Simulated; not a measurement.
The cost of calculations on CHBBrNO

CHBBrNO (SMILES N=C1OB1Br) has 6 atoms, and is taken here as neutral and with spin multiplicity 1. A run at the CCSD(T)/def2-TZVPP level (186 basis functions) finished in 2.0 min, on 2 threads of an Arm Neoverse V1. Every run below took under five minutes.

Neighbour distances include: B–Br 1.87 Å, C–O 1.46 Å, C–N 1.23 Å, B–O 1.35 Å. Single points, computed with an electronic-structure code. Each one ran with 2 threads of an Arm Neoverse V1.

Method     Basis                       Energy (hartree)  Correlation energy (hartree)  HOMO–LUMO gap (eV)  Dipole (D)  Wall time  Notes
BLYP-D4    def2-TZVPP (186 functions)  −2767.77672       –                             3.90                –           2.4 s
revPBE-D4  def2-TZVPP (186 functions)  −2767.52331       –                             3.88                –           2.5 s
B97M-V     def2-TZVPP (186 functions)  −2767.30029       –                             4.51                –           10 s
r²SCAN-D4  def2-TZVPP (186 functions)  −2767.66397       –                             4.31                2.47        6.0 s      also forces
HSE06-D4   def2-TZVPP (186 functions)  −2767.25783       –                             5.42                –           3.8 s
PBE0-D4    def2-TZVPP (186 functions)  −2767.26288       –                             6.21                –           3.9 s
ωB97X-V    def2-TZVPP (186 functions)  −2767.47996       –                             10.89               –           10 s
PBE-QIDH   def2-TZVPP (186 functions)  −2766.91482       –                             –                   –           7.0 s      13 frozen orbitals
MP2        def2-QZVPP (347 functions)  −2766.31611       −1.31466                      –                   –           21 s       13 frozen orbitals
RPA@PBE    def2-TZVPP (186 functions)  −2766.32023       −1.43625                      –                   –           6.0 s      13 frozen orbitals
CCSD(T)    def2-TZVPP (186 functions)  −2765.94315       −0.99931                      –                   –           2.0 min    13 frozen orbitals

On like hardware and at like settings, PBE-QIDH/def2-TZVPP took about 2.9 times as long as BLYP-D4/def2-TZVPP, RPA@PBE/def2-TZVPP about 2.5 times and CCSD(T)/def2-TZVPP about 49 times. No ratio to BLYP-D4/def2-TZVPP is drawn for r²SCAN-D4/def2-TZVPP or MP2/def2-QZVPP, since the runs differ in settings.

The CCSD(T)/def2-TZVPP run was launched with:
    dft run in.yaml --threads 2 --pin off --events-out ev --progress --plain --max-ram 4352MiB

Each time is the wall time of a single run on a host shared with other jobs, which makes it rough. The program was a development build of December 2026, and later builds may differ in speed. Unless noted, its times include a search for a lower state from other starts. The results hold for the settings shown, and need not be converged.
